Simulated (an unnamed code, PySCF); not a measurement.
# C4H9AlO at 4 levels of theory: results, times and hardware

C4H9AlO (SMILES COC=[C](C)[AlH2]) has 15 atoms, and is taken here as neutral and with spin multiplicity 1. A run at the CCSD(T)/def2-SVP level (133 basis functions) finished in 11 s in the unnamed code, on 4 threads of an Arm Neoverse V2.

Neighbour distances include: Al–C 1.93 Å, C–O 1.35 to 1.42 Å, C–C 1.36 to 1.51 Å, Al–H 1.59 to 1.60 Å. Single points, computed with the unnamed code. Each one ran with 4 threads of an Arm Neoverse V2.
- MP2 (def2-TZVPP, 323 functions; 10 frozen orbitals): 4.8 s; energy −474.53398 hartree, correlation energy −0.98967 hartree
- CCSD(T) (def2-SVP, 133 functions; 10 frozen orbitals): 11 s; energy −474.09136 hartree, correlation energy −0.89359 hartree

No cost ratio is given, since the runs differ in settings.

Another geometry was used too. Neighbour distances include: Al–C 1.97 Å, C–O 1.36 to 1.41 Å, C–C 1.34 to 1.51 Å, Al–H 1.55 to 1.56 Å. NMR calculation with field gradients, computed with PySCF 2.14.0 (with in-house routines). Settings: pcSseg-1 (154 functions); density fitting; PBE0. Result: mean C shielding 91.8 ppm, mean H shielding 27.83 ppm, HOMO–LUMO gap 5.34 eV.

Neighbour distances include: Al–C 1.97 Å, C–O 1.36 to 1.41 Å, C–C 1.34 to 1.51 Å, Al–H 1.55 to 1.56 Å. Single point, computed with the unnamed code. Settings: def2-SVP (133 functions); no search from other starts. r²SCAN-D4 took 1.4 s on 4 threads of an Arm Neoverse V2. Result: energy −475.03063 hartree.

The CCSD(T)/def2-SVP run was launched with `dft run input.yaml --threads 4 --pin off --max-ram 7830MiB --events-out events.jsonl --progress --plain --runs-dir runs`.

Times are wall-clock times, each measured once on a shared host, where other jobs can slow it. The times of the unnamed code are those of a development build of December 2026. Unless noted, its times include a search for a lower state from other starts. The results hold for the settings shown, and need not be converged.
